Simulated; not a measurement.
# What PBE and HSE06 cost for Ga12NO16

The system is a supercell of composition Ga12NO16. A run at the HSE06 level (29 atoms, 1×1×1 shifted k mesh) finished in 37 s, on one NVIDIA H100 GPU and 2 threads of an AMD EPYC 7R13 (Zen 3), building on an earlier run. Every run below took under a minute.

Cell: 29 atoms, edges of 9.250, 5.877 and 6.416 Å, angles of 103.3°, 103.9° and 90°, 11.34 Å³ per atom. Single points with forces, run with an electronic-structure code. Settings: a 1×1×1 shifted k mesh; spin-polarised; total moment held. Each one ran with one NVIDIA H100 GPU and 2 threads of an AMD EPYC 7R13 (Zen 3).

| Method | Basis | Gap (eV) | Largest force (eV/Å) | Net moment (μB) | Wall time | Notes |
| --- | --- | --- | --- | --- | --- | --- |
| LDA | PAW (an earlier set), 420 eV | 0.61 | 0.494 | 1.00 | 3.0 s |  |
| PBE | PAW (an earlier set), 550 eV | 0.93 | 0.008 | 1.00 | 4.3 s |  |
| r²SCAN | PAW (an earlier set), 500 eV | 1.40 | 0.277 | 1.00 | 4.7 s |  |
| HSE06 | PAW (an earlier set), 420 eV | 2.08 | 0.409 | 1.00 | 37 s | started from an earlier run; also populations, field gradients and analysis of states |

No ratio to PBE is drawn for r²SCAN or HSE06, since the runs differ in settings. From LDA to HSE06 the gap goes from 0.61 to 2.08 eV. At one k point in this cell, the results of HSE06 may be off.

Times are wall-clock times, each measured once on a shared host, where other jobs can slow it. Other jobs may have used the GPU too. The times of the program are those of a development build of December 2026. With spin, its times can include a search for a lower state. Gaps lie between the cell's highest filled and lowest empty level on the k mesh. The 1×1×1 mesh is coarse, and a denser one would cost more. The results hold for the settings shown, and need not be converged.
